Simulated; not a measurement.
# CH4CuFSi at 2 levels of theory: results, times and hardware

CH4CuFSi (SMILES C[SiH](F)[Cu]) has 8 atoms, and is taken here as neutral and with spin multiplicity 3, which need not be its ground state. A run at the PBE0/def2-TZVPD level (204 basis functions) finished in 79 s, on 1 thread of an Intel Xeon at 2.5 GHz (Skylake/Cascade Lake). Every run below took under five minutes.

Neighbour distances include: Cu–Si 2.24 Å, Si–F 1.65 Å, Si–C 1.88 Å, Si–H 1.50 Å. Single point, run with an electronic-structure code. Settings: def2-TZVPD (204 functions); unrestricted. PBE0 took 79 s on 1 thread of an Intel Xeon at 2.5 GHz (Skylake/Cascade Lake). Result: energy −2069.90168 hartree.

Another geometry was used too. Neighbour distances include: Cu–Si 2.26 Å, Si–F 1.65 Å, Si–C 1.92 Å, Si–H 1.48 Å. Single point, computed with an electronic-structure code. Settings: def2-SVP (97 functions); unrestricted; no search from other starts. r²SCAN-D4 took 11 s on 1 thread of an Intel Xeon at 2.5 GHz (Skylake/Cascade Lake). Result: energy −2069.78256 hartree.

The PBE0/def2-TZVPD run was launched with `dft run input.yaml --threads 1 --pin off --max-ram 2610MiB --events-out events.jsonl --progress --plain --runs-dir runs`.

Each time is the wall time of a single run on a host shared with other jobs, which makes it rough. The times of the program are those of a development build of December 2026. Unless noted, its times include a search for a lower state from other starts. Results belong to these settings; their convergence is not shown here.
